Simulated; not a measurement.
# C12H21Cl5: results and run times by method

C12H21Cl5 (SMILES CCC(Cl)CC(Cl)CC(Cl)CC(Cl)CC(C)Cl) has 38 atoms, and is taken here as neutral and with spin multiplicity 1. A run at the RPA@PBE/def2-SVP level (363 basis functions) needed 4.5 s, on one NVIDIA H100 GPU and 2 threads of an AMD EPYC 7R13 (Zen 3), building on an earlier run.

Neighbour distances: C–Cl 1.82 to 1.83 Å, C–C 1.52 to 1.53 Å, C–H 1.10 to 1.11 Å. Single points, computed with an electronic-structure code. Settings: no search from other starts. Each run used one NVIDIA H100 GPU and 2 threads of an AMD EPYC 7R13 (Zen 3).

| Method | Basis | Energy (hartree) | Correlation energy (hartree) | HOMO–LUMO gap (eV) | Wall time | Notes |
| --- | --- | --- | --- | --- | --- | --- |
| PBE-D4 | def2-SVP (363 functions) | −2768.35113 | – | 6.03 | 2.9 s | started from an earlier run |
| r²SCAN-D4 | def2-TZVP (683 functions) | −2770.77633 | – | 6.39 | 5.0 s | density fitting; started from an earlier run |
| HF | 6-31G (215 functions) | −2763.78438 | – | 15.80 | 1.8 s |  |
| B3LYP-D4 | 6-31G (215 functions) | −2770.81556 | – | 8.00 | 2.6 s |  |
| PBE0-D4 | def2-SVP (363 functions) | −2768.63095 | – | 8.55 | 3.3 s | started from an earlier run |
| ωB97M-V | def2-TZVP (683 functions) | −2770.85380 | – | 12.57 | 9.0 s | density fitting; started from an earlier run |
| B2PLYP | def2-TZVP (683 functions) | −2770.07817 | – | – | 4.3 s | 37 frozen orbitals; density fitting; started from an earlier run |
| MP2 | def2-SVP (363 functions) | −2765.49087 | −2.38682 | – | 2.7 s | 37 frozen orbitals; started from an earlier run |
| RPA@PBE | def2-SVP (363 functions) | −2766.86337 | −3.88442 | – | 4.5 s | 37 frozen orbitals; started from an earlier run |

No ratio to PBE-D4/def2-SVP is drawn for the higher levels, because of different settings or a start from an earlier run.

The RPA@PBE/def2-SVP run was launched with `dft run in.yaml --threads 2 --pin off --events-out ev --progress --plain --max-ram 22528MiB --backend cuda --devices 0, --max-vram 18GiB`.

Each time is the wall time of a single run on a host shared with other jobs, which makes it rough. Other jobs may have used the GPU too. The times of the program are those of a development build of December 2026. Results belong to these settings; their convergence is not shown here.
